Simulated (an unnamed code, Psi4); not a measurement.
# What M06-2X cost for CH5GaN

CH5GaN has 8 atoms, and is taken here as neutral and with spin multiplicity 2. A run at the M06-2X/def2-SVP level (85 basis functions) took 14 s in Psi4, on 1 thread of an AMD EPYC 9R45 (Zen 5).

Neighbour distances include: Ga–N 1.82 Å, Ga–C 1.96 Å, Ga–H 1.57 Å, N–H 1.01 Å. Single point, run with Psi4 1.11. Settings: def2-SVP (85 functions); unrestricted; density fitting. M06-2X took 14 s on 1 thread of an AMD EPYC 9R45 (Zen 5). Result: energy −2020.28467 hartree, dipole 1.43 D.

Another geometry was used too. Neighbour distances include: Ga–N 1.83 Å, Ga–C 1.94 Å, Ga–H 1.56 Å, N–H 1.01 Å. Single point, run with the unnamed code. Settings: def2-TZVP (140 functions); unrestricted; PBE. Result: energy −2020.29024 hartree.

The M06-2X/def2-SVP run was launched with `python run.py`.

Times are wall-clock times, each measured once on a host shared with other jobs, which makes it rough. The unnamed code was a development build of December 2026. Results belong to these settings; their convergence is not shown here.
